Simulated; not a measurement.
# GeSi6 at 7 levels of theory: results, times and hardware

GeSi6 has 7 atoms, and is taken here with a charge of −1 and with spin multiplicity 2. A run at the RPA@PBE/def2-TZVPD level (312 basis functions) took 24 s, on 4 threads of an Intel Xeon Platinum 8175M (Skylake), building on an earlier run. Every run below took under five minutes.

Neighbour distances: Ge–Si 2.48 to 2.55 Å, Si–Si 2.22 to 2.65 Å. Single points, run with an electronic-structure code. Settings: unrestricted; no search from other starts. Each run used 4 threads of an Intel Xeon Platinum 8175M (Skylake).

| Method | Basis | Energy (hartree) | Correlation energy (hartree) | Wall time | Notes |
| --- | --- | --- | --- | --- | --- |
| PBE-D4 | def2-TZVPD (312 functions) | −3812.91471 | – | 17 s | started from an earlier run; also forces |
| B97M-V | def2-TZVPD (312 functions) | −3813.23609 | – | 51 s | started from an earlier run |
| r²SCAN-D4 | def2-TZVPD (312 functions) | −3813.90002 | – | 35 s | started from an earlier run |
| HF | STO-3G (72 functions) | −3764.98759 | – | 2.6 s |  |
| PBE0-D4 | def2-TZVPD (312 functions) | −3813.09047 | – | 30 s | started from an earlier run |
| MP2 | def2-TZVPD (312 functions) | −3809.86952 | −0.93391 | 59 s | 39 frozen orbitals; started from an earlier run |
| RPA@PBE | def2-TZVPD (312 functions) | −3810.32748 | −1.50970 | 24 s | 39 frozen orbitals; started from an earlier run |

No ratio to PBE-D4/def2-TZVPD is drawn for the higher levels, since the runs differ in settings. The highest filled level lies above zero in at least one run, where the extra charge is then held only by the finite basis. ⟨S²⟩ of the unrestricted determinant reaches 1.72, against 0.75 for a pure spin state.

The RPA@PBE/def2-TZVPD run was launched with `dft run in.yaml --threads 4 --pin off --events-out ev --progress --plain --max-ram 4787MiB`.

Times are wall-clock times, each measured once on a shared host, where other jobs can slow it. The times of the program are those of a development build of December 2026. Results belong to these settings; their convergence is not shown here.
